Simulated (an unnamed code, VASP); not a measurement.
How long does r²SCAN take for LuBi2O4Br?

The system is a periodic cell of composition LuBi2O4Br. A relaxation of the atoms at the r²SCAN level (32 atoms, 2×2×2 shifted k mesh) took 68 s in the unnamed code, on 8 threads of an Intel Xeon 6975P-C (Granite Rapids).

Starting cell: 32 atoms, space group P1, edges of 7.696, 7.696 and 9.239 Å, angles of 90°, 17.10 Å³ per atom. Relaxation of the atoms, run with the unnamed code. Settings: plane waves to 500 eV with PAW; a 2×2×2 shifted k mesh; no spin polarisation. r²SCAN took 68 s on 8 threads of an Intel Xeon 6975P-C (Granite Rapids). Result: gap 3.36 eV.

Another cell: 32 atoms, space group P4/mmm, edges of 7.670, 7.670 and 9.083 Å, angles of 90°, 16.70 Å³ per atom. Single point with forces, stress and fields on a grid, computed with VASP 6.6.1. Settings: plane waves to 520 eV with PAW (Bi_d, Br, Lu, O); a 2×2×2 shifted k mesh; no spin polarisation; PBEsol. Result: gap 2.83 eV, pressure 0.3 GPa, largest force 0.048 eV/Å.

The r²SCAN run was launched with:
    dft run input.yaml --threads 8 --pin off --max-ram 16384MiB --backend cpu --events-out ev --progress --plain --runs-dir out

Times are wall-clock times, each measured once on a host shared with other jobs, which makes it rough. The times of the unnamed code are those of a development build of December 2026. Gaps are read on the k mesh, which can miss the band edges. Results belong to these settings; their convergence is not shown here.
